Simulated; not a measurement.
# Co14Pd: results and run times by method

The system is a supercell of composition Co14Pd. A run at the r²SCAN level (15 atoms, 4×4×2 k mesh) needed 38 s, on 8 threads of an AMD EPYC 9R45 (Zen 5). Every run below took under five minutes.

Cell: 15 atoms, edges of 4.985, 4.985 and 8.065 Å, angles of 90°, 90° and 120°, 11.57 Å³ per atom. Single points with forces, computed with an electronic-structure code. Settings: spin-polarised. Hardware for each run: 8 threads of an AMD EPYC 9R45 (Zen 5).
- PBE (plane waves to 420 eV with PAW (an earlier set); 8×8×4 mesh): 1.7 min; no gap, largest force 0.044 eV/Å, net moment 23.11 μB
- r²SCAN (plane waves to 500 eV with PAW (an earlier set); 4×4×2 mesh): 38 s; no gap, largest force 0.295 eV/Å, net moment 25.35 μB

No ratio is drawn from the two times, since the runs differ in settings.

The r²SCAN run was launched with `dft run input.yaml --threads 8 --pin off --max-ram 18841MiB --backend cpu --events-out ev --progress --plain --runs-dir out`.

Each time is the wall time of a single run on a shared host, where other jobs can slow it. The times of the program are those of a development build of December 2026. With spin, its times can include a search for a lower state. Some runs may not have reached the lowest state. The results hold for the settings shown, and need not be converged.
